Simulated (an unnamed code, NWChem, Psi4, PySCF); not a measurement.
# Timings for C4H8: PBE, PBE0 and more

C4H8 (SMILES C=CCC) has 12 atoms, and is taken here as neutral and with spin multiplicity 1.

Neighbour distances: C–C 1.33 to 1.52 Å, C–H 1.08 to 1.10 Å. Single points, run with Psi4 1.11. Settings: 6-31G* (72 functions).

| Method | Energy (hartree) | Correlation energy (hartree) | HOMO–LUMO gap (eV) | Dipole (D) | Wall time | Hardware | Notes |
| --- | --- | --- | --- | --- | --- | --- | --- |
| PBE | −156.98033 | – | 5.79 | 0.37 | 20 s | 1 thread, Intel Xeon 6975P-C (Granite Rapids) | also forces |
| r²SCAN | −157.10183 | – | 6.23 | 0.37 | 33 s | 1 thread, Intel Xeon 6975P-C (Granite Rapids) |  |
| HF | −156.10480 | – | 14.73 | 0.30 | 5.4 s | 1 thread, Intel Xeon Platinum 8375C (Ice Lake) | also forces |
| B3LYP | −157.21769 | – | 7.58 | 0.34 | 29 s | 1 thread, Intel Xeon Platinum 8375C (Ice Lake) | also forces |
| PBE0 | −157.01332 | – | 8.05 | 0.35 | 37 s | 1 thread, Intel Xeon Platinum 8259CL (Cascade Lake) | also forces |
| ωB97M-V | −157.11310 | – | 12.58 | 0.32 | 3.9 min | 1 thread, Intel Xeon Platinum 8488C (Sapphire Rapids) |  |
| DSD-PBEP86 | −156.81884 | – | – | – | 14 s | 1 thread, Intel Xeon 6975P-C (Granite Rapids) | 4 frozen orbitals; density fitting for correlation |
| MP2 | −156.61541 | −0.51062 | – | – | 4.8 s | 1 thread, Intel Xeon Platinum 8375C (Ice Lake) | 4 frozen orbitals |
| MP3 | −156.65589 | −0.55109 | – | – | 3.9 s | 1 thread, Intel Xeon 6975P-C (Granite Rapids) | 4 frozen orbitals |
| CCSD | −156.66616 | −0.56136 | – | – | 13 s | 1 thread, Intel Xeon Platinum 8375C (Ice Lake) | 4 frozen orbitals |
| CCSD(T) | −156.68353 | −0.57873 | – | – | 15 s | 1 thread, Intel Xeon Platinum 8488C (Sapphire Rapids) | 4 frozen orbitals |

At the same numerical settings on the same kind of machine, CCSD took about 2.7 times as long as MP2. No ratio to MP2 is drawn for MP3 or CCSD(T), since the runs differ in hardware. MP2 gives 88 % of the correlation energy of CCSD(T).

The geometry is the same as above. Single points, computed with the unnamed code.

| Method | Basis | Energy (hartree) | Correlation energy (hartree) | HOMO–LUMO gap (eV) | Dipole (D) | Notes |
| --- | --- | --- | --- | --- | --- | --- |
| PBE | def2-TZVP (172 functions) | −157.04593 | – | 5.60 | 0.43 | also forces |
| r²SCAN | def2-SVP (96 functions) | −156.99461 | – | 6.17 | 0.42 | also forces |
| PBE0 | aug-cc-pVTZ (368 functions) | −157.07354 | – | – | 0.43 | also forces |
| CCSD(T) | 3-21G (52 functions) | −155.66325 | −0.42109 | – | – | 4 frozen orbitals |
| CCSDT | STO-3G (28 functions) | −154.53196 | −0.29350 | – | – | 4 frozen orbitals; density fitting; low accuracy setting |

No ratio to PBE/def2-TZVP is drawn for the higher levels, since the runs differ in hardware or settings.

The geometry is the same as above. Single points, run with PySCF 2.14.0.

| Method | Basis | Energy (hartree) | Correlation energy (hartree) | HOMO–LUMO gap (eV) | Dipole (D) | Notes |
| --- | --- | --- | --- | --- | --- | --- |
| PBE | 6-31G* (72 functions) | −156.98033 | – | 5.79 | 0.37 |  |
| r²SCAN | 6-31G* (72 functions) | −157.10182 | – | 6.23 | 0.37 |  |
| B3LYP | 6-31G* (72 functions) | −157.21769 | – | 7.58 | 0.34 |  |
| B2PLYP | 6-31G* (72 functions) | −157.00388 | – | – | – | 4 frozen orbitals |
| MP2 | 6-31+G* (88 functions) | −156.62447 | −0.51520 | – | – | 4 frozen orbitals; also forces |
| CCSD(T) | 6-31G* (72 functions) | −156.68353 | −0.57873 | – | – | 4 frozen orbitals |

The geometry is the same as above. Single points, computed with NWChem 7.3.0.

| Method | Basis | Energy (hartree) | Correlation energy (hartree) | HOMO–LUMO gap (eV) | Dipole (D) | Notes |
| --- | --- | --- | --- | --- | --- | --- |
| PBE | def2-TZVP (172 functions) | −157.04593 | – | 5.60 | 0.43 | also forces |
| r²SCAN | def2-SVP (96 functions) | −156.99459 | – | 6.17 | 0.42 | also forces |
| HF | def2-SVP (96 functions) | −155.99663 | – | 14.37 | 0.35 | also forces |
| M06-2X | def2-TZVP (172 functions) | −157.19044 | – | 9.88 | 0.39 | also forces |
| MP2 | 6-31+G* (88 functions) | −156.62447 | −0.51520 | – | – | 4 frozen orbitals; also forces |
| CCSD(T) | 6-31G* (72 functions) | −156.68353 | −0.57873 | – | – | 4 frozen orbitals |

At the same numerical settings on the same kind of machine, M06-2X/def2-TZVP took about as long as PBE/def2-TZVP. No ratio to PBE/def2-TZVP is drawn for r²SCAN/def2-SVP, MP2/6-31+G* or CCSD(T)/6-31G*, since the runs differ in hardware and settings.

The PBE0/aug-cc-pVTZ run was launched with `dft run input.yaml --threads 4 --pin off --max-ram 11264MiB --backend cpu --events-out ev --progress --plain --runs-dir out`.

Each time is the wall time of a single run on a host shared with other jobs, which makes it rough. Results belong to these settings; their convergence is not shown here.
